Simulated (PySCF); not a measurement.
# EuNH6O3 at 2 levels of theory: results, times and hardware

EuNH6O3 has 11 atoms, and is taken here as neutral and with spin multiplicity 1. A run at the B3LYP level (119 basis functions) needed 11 s in PySCF, on 2 threads of an Intel Xeon Platinum 8488C (Sapphire Rapids), building on an earlier run. Every run below took under a minute.

Neighbour distances: Eu–O 2.10 Å, Eu–N 2.57 Å, O–H 0.96 Å, N–H 1.02 Å. Single points with forces, run with PySCF 2.14.0. Settings: Eu lcecp-1-SVP with ECP52, O def2-SVP, H def2-SVP, N def2-SVP (119 functions); density fitting; 6 f electrons in the core, outside the multiplicity; started from an earlier run. Each one ran with 2 threads of an Intel Xeon Platinum 8488C (Sapphire Rapids).

| Method | Energy (hartree) | HOMO–LUMO gap (eV) | Dipole (D) | Wall time |
| --- | --- | --- | --- | --- |
| HF | −317.40089 | 13.00 | 4.29 | 3.6 s |
| B3LYP | −319.36733 | 6.10 | 4.19 | 11 s |

No cost ratio is given, because of a start from an earlier run.

The B3LYP run was launched with `OMP_NUM_THREADS=2 python run.py`.

Times are wall-clock times, each measured once on a shared host, where other jobs can slow it. The results hold for the settings shown, and need not be converged.
